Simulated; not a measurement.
# Timings for C2H4FNOSi: ωB97X and r²SCAN0

C2H4FNOSi has 10 atoms, and is taken here with a charge of +1 and with spin multiplicity 2. A run at the r²SCAN0/aug-pcseg-2 level (372 basis functions) finished in 2.3 min, on 4 threads of an Arm Neoverse V1. Every run below took under five minutes.

Neighbour distances include: Si–F 1.59 Å, Si–O 1.61 Å, Si–C 1.85 Å, C–O 1.42 Å. Single points with forces, run with an electronic-structure code. Each one ran with 4 threads of an Arm Neoverse V1.

| Method | Basis | Energy (hartree) | Wall time | Notes |
| --- | --- | --- | --- | --- |
| r²SCAN0 | aug-pcseg-2 (372 functions) | −597.50113 | 2.3 min | restricted open-shell |
| ωB97X | 6-31G* (96 functions) | −597.47784 | 11 s | unrestricted; density fitting |

No cost ratio is given, since the runs differ in settings.

The r²SCAN0/aug-pcseg-2 run was launched with `dft run in.yaml --threads 4 --pin off --events-out ev --progress --plain --max-ram 10444MiB`.

Each time is the wall time of a single run on a shared host, where other jobs can slow it. The times of the program are those of a development build of December 2026. Unless noted, its times include a search for a lower state from other starts. The results hold for the settings shown, and need not be converged.
